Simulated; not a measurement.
# What HF and r²SCAN cost for BPNH2F

BPNH2F (SMILES B=NPF) has 6 atoms, and is taken here as neutral and with spin multiplicity 1. A run at the r²SCAN-D4/def2-SVP level (70 basis functions) finished in 3.3 s, on 1 thread of an AMD EPYC (Zen 3).

Neighbour distances include: P–F 1.64 Å, P–N 1.66 Å, B–N 1.26 Å, P–H 1.42 Å. Single points, run with an electronic-structure code. Each run used 1 thread of an AMD EPYC (Zen 3).
- r²SCAN-D4 (def2-SVP, 70 functions; no search from other starts): 3.3 s; energy −521.65718 hartree, HOMO–LUMO gap 4.78 eV
- HF (STO-3G, 26 functions): 0.39 s; energy −514.23014 hartree

No ratio is drawn from the two times, since the runs differ in settings.

The r²SCAN-D4/def2-SVP run was launched with `dft run input.yaml --threads 1 --pin off --max-ram 2610MiB --events-out events.jsonl --progress --plain --runs-dir runs`.

Times are wall-clock times, each measured once on a shared host, where other jobs can slow it. The program was a development build of December 2026, and later builds may differ in speed. Unless noted, its times include a search for a lower state from other starts. The results hold for the settings shown, and need not be converged.
